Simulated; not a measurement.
# CH4AlFO2 at 11 levels of theory: results, times and hardware

CH4AlFO2 has 9 atoms, and is taken here as neutral and with spin multiplicity 1. A run at the CCSD(T)/def2-TZVPP level (222 basis functions) needed 2.2 min, on 2 threads of an Arm Neoverse V2. Every run below took under five minutes.

Neighbour distances include: Al–F 1.66 Å, Al–O 1.92 Å, Al–C 1.95 Å, C–O 1.36 to 1.61 Å. Single points, computed with an electronic-structure code. Each run used 2 threads of an Arm Neoverse V2.

| Method | Basis | Energy (hartree) | Correlation energy (hartree) | HOMO–LUMO gap (eV) | Dipole (D) | Wall time | Notes |
| --- | --- | --- | --- | --- | --- | --- | --- |
| LDA | def2-TZVPP (222 functions) | −530.30390 | – | 5.30 | – | 1.4 s |  |
| BLYP-D4 | def2-TZVPP (222 functions) | −533.40204 | – | 5.28 | – | 2.3 s |  |
| B97M-V | def2-TZVPP (222 functions) | −533.29315 | – | 5.99 | – | 11 s |  |
| r²SCAN-D4 | def2-TZVPP (222 functions) | −533.27156 | – | 6.18 | 4.29 | 5.5 s | also forces |
| HSE06-D4 | def2-TZVPP (222 functions) | −532.99865 | – | 6.85 | – | 3.3 s |  |
| LC-ωPBE | def2-TZVPP (222 functions) | −533.18457 | – | 12.49 | – | 2.8 s |  |
| PBE0-D4 | def2-TZVPP (222 functions) | −533.01793 | – | 7.63 | – | 3.0 s |  |
| B2PLYP | def2-TZVPP (222 functions) | −533.13504 | – | – | – | 6.0 s | 9 frozen orbitals |
| MP2 | def2-QZVPP (418 functions) | −532.55881 | −1.06162 | – | – | 21 s | 9 frozen orbitals |
| RPA@PBE | def2-TZVPP (222 functions) | −532.93773 | −1.52626 | – | – | 5.5 s | 9 frozen orbitals |
| CCSD(T) | def2-TZVPP (222 functions) | −532.51036 | −1.03456 | – | – | 2.2 min | 9 frozen orbitals |

At the same numerical settings on the same kind of machine, B2PLYP/def2-TZVPP took about 4.5 times as long as LDA/def2-TZVPP, RPA@PBE/def2-TZVPP about 4.1 times and CCSD(T)/def2-TZVPP about 96 times. No ratio to LDA/def2-TZVPP is drawn for r²SCAN-D4/def2-TZVPP or MP2/def2-QZVPP, since the runs differ in settings.

The CCSD(T)/def2-TZVPP run was launched with `dft run in.yaml --threads 2 --pin off --events-out ev --progress --plain --max-ram 4352MiB`.

Each time is the wall time of a single run on a host shared with other jobs, which makes it rough. The times of the program are those of a development build of December 2026. Unless noted, its times include a search for a lower state from other starts. Results belong to these settings; their convergence is not shown here.
